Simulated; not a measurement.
# How long does HSE06 take for Tl4Br3Cl?

The system is a crystal of composition Tl4Br3Cl. A run at the HSE06 level (8 atoms, 4×4×2 k mesh) finished in 11 min, on 4 threads of an Intel Xeon at 2.5 GHz (Skylake/Cascade Lake).

Cell: 8 atoms, space group P4/mmm, edges of 3.910, 3.910 and 15.630 Å, angles of 90°, 29.86 Å³ per atom. Single points with forces, stress and bands on a path, computed with an electronic-structure code. Settings: no spin polarisation. Each one ran with 4 threads of an Intel Xeon at 2.5 GHz (Skylake/Cascade Lake).
- PBE (plane waves to 420 eV with PAW; 6×6×2 mesh; also fields on a grid): 35 s; gap 1.81 eV, pressure 2.0 GPa, largest force 0.015 eV/Å
- r²SCAN (plane waves to 500 eV with PAW; 6×6×2 mesh): 38 s; gap 2.24 eV, pressure 1.0 GPa, largest force 0.001 eV/Å
- HSE06 (plane waves to 420 eV with PAW; 4×4×2 mesh): 11 min; gap 2.49 eV, pressure 1.7 GPa, largest force 0.022 eV/Å
- PBE0 (plane waves to 420 eV with PAW; 4×4×2 mesh): 8.7 min; gap 3.11 eV, pressure 1.6 GPa, largest force 0.020 eV/Å

No ratio to PBE is drawn for r²SCAN, HSE06 or PBE0, since the runs differ in settings.

Starting cell: 8 atoms, space group P4/mmm, edges of 4.043, 4.043 and 16.208 Å, angles of 90°, 33.12 Å³ per atom. Relaxation of cell and atoms, computed with an electronic-structure code. Settings: plane waves to 500 eV with PAW; a 6×6×2 k mesh; no spin polarisation. r²SCAN+rVV10 took 5.7 min on 4 threads of an Intel Xeon at 2.5 GHz (Skylake/Cascade Lake). Result: relaxed volume 29.86 Å³/atom, gap 2.19 eV.

The HSE06 run was launched with `dft run input.yaml --threads 4 --pin off --max-ram 5529MiB --backend cpu --events-out ev --progress --plain --runs-dir out`.

Each time is the wall time of a single run on a host shared with other jobs, which makes it rough. The program was a development build of December 2026, and later builds may differ in speed. Gaps are read on the k mesh, which can miss the band edges. Results belong to these settings; their convergence is not shown here.
